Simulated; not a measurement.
# What PBE and r²SCAN cost for CaAg2Sn

The system is a crystal of composition CaAg2Sn. A relaxation of cell and atoms at the r²SCAN level (4 atoms, 12×12×12 k mesh) needed 1.7 min, on 1 thread of an Intel Xeon Platinum 8259CL (Cascade Lake). Every run below took under five minutes.

Starting cell: 4 atoms, space group Fm-3m, edges of 5.013 Å, angles of 60°, 22.27 Å³ per atom. Relaxations of cell and atoms, computed with an electronic-structure code. Settings: a 12×12×12 k mesh; no spin polarisation.

| Method | Basis | Relaxed volume (Å³/atom) | Gap (eV) | Wall time | Hardware |
| --- | --- | --- | --- | --- | --- |
| PBE | PAW, 420 eV | 22.16 | none | 44 s | 1 thread, Arm Neoverse V1 |
| r²SCAN | PAW, 500 eV | 21.51 | none | 1.7 min | 1 thread, Intel Xeon Platinum 8259CL (Cascade Lake) |

No ratio is drawn from the two times, since the runs differ in hardware and settings.

The r²SCAN run was launched with `dft run input.yaml --threads 1 --pin off --max-ram 2560MiB --backend cpu --events-out ev --progress --plain --runs-dir out`.

Each time is the wall time of a single run on a shared host, where other jobs can slow it. The times of the program are those of a development build of December 2026. The results hold for the settings shown, and need not be converged.
